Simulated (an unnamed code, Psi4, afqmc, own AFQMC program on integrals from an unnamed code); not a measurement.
# PH3: results and run times by method

PH3 has 4 atoms, and is taken here as neutral and with spin multiplicity 1. A run at the CCSDTQ/cc-pV(T+d)Z level (81 basis functions) finished in 16 s in the unnamed code, on one NVIDIA H100 GPU and 5 threads of an AMD EPYC 7R13 (Zen 3).

Neighbour distances: P–H 1.41 Å. Single points, computed with the unnamed code.

| Method | Basis | Energy (hartree) | Correlation energy (hartree) | HOMO–LUMO gap (eV) | Wall time | Hardware | Notes |
| --- | --- | --- | --- | --- | --- | --- | --- |
| LDA | cc-pV(Q+d)Z (154 functions) | −341.85793 | – | – | 1.5 s | 1 × NVIDIA H100 + 5 threads, AMD EPYC 7R13 (Zen 3) |  |
| PBE | cc-pV(Q+d)Z (154 functions) | −342.99165 | – | 6.43 | 1.3 s | 1 × NVIDIA H100 + 5 threads, AMD EPYC 7R13 (Zen 3) |  |
| r²SCAN | cc-pV(Q+d)Z (154 functions) | −343.12956 | – | – | 1.5 s | 1 × NVIDIA H100 + 5 threads, AMD EPYC 7R13 (Zen 3) |  |
| HF | cc-pV(Q+d)Z (154 functions) | −342.49404 | – | – | 1.8 s | 1 thread, AMD EPYC 7R13 (Zen 3) | unrestricted |
| B3LYP | cc-pV(Q+d)Z (154 functions) | −343.18628 | – | – | 1.3 s | 1 × NVIDIA H100 + 5 threads, AMD EPYC 7R13 (Zen 3) |  |
| PBE0 | cc-pV(Q+d)Z (154 functions) | −343.02557 | – | 8.50 | 1.6 s | 1 × NVIDIA H100 + 5 threads, AMD EPYC 7R13 (Zen 3) |  |
| ωB97M-V | cc-pV(Q+d)Z (154 functions) | −343.12512 | – | 12.11 | 1.6 s | 1 × NVIDIA H100 + 5 threads, AMD EPYC 7R13 (Zen 3) |  |
| B2PLYP | cc-pV(Q+d)Z (154 functions) | −343.03526 | – | – | 2.0 s | 1 × NVIDIA H100 + 5 threads, AMD EPYC 7R13 (Zen 3) | 5 frozen orbitals |
| RPA@PBE | cc-pV(Q+d)Z (154 functions) | −342.83954 | −0.35959 | – | 1.8 s | 1 × NVIDIA H100 + 5 threads, AMD EPYC 7R13 (Zen 3) | 5 frozen orbitals |
| CCSD(T) | cc-pV(Q+d)Z (154 functions) | −342.70953 | −0.21549 | – | 2.6 s | 1 × NVIDIA H100 + 5 threads, AMD EPYC 7R13 (Zen 3) | 5 frozen orbitals |
| BCCD(T) | cc-pV(Q+d)Z (154 functions) | −342.70956 | −0.21551 | – | 2.2 s | 1 × NVIDIA H100 + 5 threads, AMD EPYC 7R13 (Zen 3) | 5 frozen orbitals |
| CCSDT(Q) | cc-pV(Q+d)Z (154 functions) | −342.71068 | −0.21663 | – | 6.5 s | 1 × NVIDIA H100 + 5 threads, AMD EPYC 7R13 (Zen 3) | 5 frozen orbitals |
| CCSDTQ | cc-pV(T+d)Z (81 functions) | −342.69625 | −0.20593 | – | 16 s | 1 × NVIDIA H100 + 5 threads, AMD EPYC 7R13 (Zen 3) | 5 frozen orbitals |
| full CI | STO-3G (12 functions) | −338.69674 | – | – | 0.27 s | 1 thread, AMD EPYC 7R13 (Zen 3) | 5 frozen orbitals |

No ratio to PBE/cc-pV(Q+d)Z is drawn for the higher levels, because of different hardware or settings or a GPU on a shared host. CCSDT(Q)/cc-pV(Q+d)Z lies 1.15 millihartree below CCSD(T)/cc-pV(Q+d)Z.

Neighbour distances at the start: P–H 1.42 Å. Geometry optimisations, run with the unnamed code.

| Method | Basis | Energy (hartree) | Correlation energy (hartree) | Dipole (D) | Wall time | Hardware | Notes |
| --- | --- | --- | --- | --- | --- | --- | --- |
| PBE-D4 | def2-TZVPP (84 functions) | −342.98497 | – | 0.64 | 5.3 s | 2 threads, Intel Xeon at 2.5 GHz (Skylake/Cascade Lake) |  |
| r²SCAN-D4 | def2-TZVPP (84 functions) | −343.12089 | – | 0.70 | 6.6 s | 2 threads, Intel Xeon at 2.5 GHz (Skylake/Cascade Lake) |  |
| B3LYP-D4 | def2-TZVPP (84 functions) | −343.17921 | – | 0.61 | 4.8 s | 2 threads, Intel Xeon at 2.5 GHz (Skylake/Cascade Lake) |  |
| B2PLYP | def2-TZVPP (84 functions) | −343.02218 | – | – | 14 s | 2 threads, Intel Xeon at 2.5 GHz (Skylake/Cascade Lake) | 5 frozen orbitals |
| MP2 | def2-TZVPP (84 functions) | −342.65436 | −0.17027 | – | 5.5 s | 1 thread, Arm Neoverse V1 | 5 frozen orbitals |
| CCSD(T) | cc-pV(T+d)Z (81 functions) | −342.69521 | −0.20513 | – | 4.2 s | 2 threads, AMD EPYC 9R45 (Zen 5) | 5 frozen orbitals |

No ratio to PBE-D4/def2-TZVPP is drawn for the higher levels, because of different hardware or settings or possibly different numbers of steps.

Another geometry was used too. Neighbour distances: P–H 1.43 Å. Single point, computed with afqmc (an in-house AFQMC program). Settings: def2-TZVP (55 functions); 8 correlated electrons; integrals made beforehand. AFQMC/CISD (phaseless, with the CISD trial state; statistical error 0.10 millihartree) result: energy −342.67905 hartree.

Neighbour distances: P–H 1.42 Å. Single points, run with Psi4 1.11. Settings: aug-cc-pVTZ (119 functions).

| Method | Energy (hartree) | Correlation energy (hartree) | HOMO–LUMO gap (eV) | Dipole (D) | Notes |
| --- | --- | --- | --- | --- | --- |
| PBE | −342.98658 | – | 6.07 | 0.63 |  |
| r²SCAN | −343.12409 | – | 7.06 | 0.69 | also forces |
| HF | −342.48759 | – | 11.39 | 0.67 | also forces |
| ωB97X-V | −343.09899 | – | 11.04 | 0.69 |  |
| DSD-PBEP86 | −342.85827 | – | – | – | 5 frozen orbitals |
| MP2 | −342.66121 | −0.17362 | – | – | 5 frozen orbitals |
| MP3 | −342.68634 | −0.19874 | – | – | 5 frozen orbitals |
| CCSD(T) | −342.69629 | −0.20870 | – | – | 5 frozen orbitals |

MP2 gives 83 % of the correlation energy of CCSD(T).

The CCSDTQ/cc-pV(T+d)Z run was launched with `dft run in.yaml --threads 5 --pin off --events-out ev --progress --plain --max-ram 82944MiB --backend cuda --devices 0, --max-vram 75GiB`.

Times are wall-clock times, each measured once on a shared host, where other jobs can slow it. Other jobs may have used the GPU too. The unnamed code was a development build of December 2026, and later builds may differ in speed. Unless noted, its times include a search for a lower state from other starts. The results hold for the settings shown, and need not be converged.
